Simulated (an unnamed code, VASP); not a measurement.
# How long does r²SCAN take for PtPb3S4?

The system is a crystal of composition PtPb3S4. A relaxation of cell and atoms at the r²SCAN+rVV10 level (8 atoms, 4×4×6 k mesh) finished in 2.0 min in the unnamed code, on 4 threads of an Intel Xeon Platinum 8488C (Sapphire Rapids).

Starting cell: 8 atoms, space group Cmmm, edges of 6.989, 6.989 and 3.879 Å, angles of 90°, 90° and 107.6°, 22.57 Å³ per atom. Relaxation of cell and atoms, computed with the unnamed code. Settings: plane waves to 500 eV with PAW; a 4×4×6 k mesh; no spin polarisation. r²SCAN+rVV10 took 2.0 min on 4 threads of an Intel Xeon Platinum 8488C (Sapphire Rapids). Result: relaxed volume 24.28 Å³/atom, no gap.

The cell is the same as at the start above. Single point with forces and stress, run with VASP 6.6.1. Settings: plane waves to 520 eV with PAW (Pb_d, Pt, S); a 4×4×6 k mesh; no spin polarisation; PBEsol. Result: no gap, pressure 0.0 GPa.

The r²SCAN+rVV10 run was launched with `dft run input.yaml --threads 4 --pin off --max-ram 4608MiB --backend cpu --events-out ev --progress --plain --runs-dir out`.

Times are wall-clock times, each measured once on a host shared with other jobs, which makes it rough. The unnamed code was a development build of December 2026, and later builds may differ in speed. The results hold for the settings shown, and need not be converged.
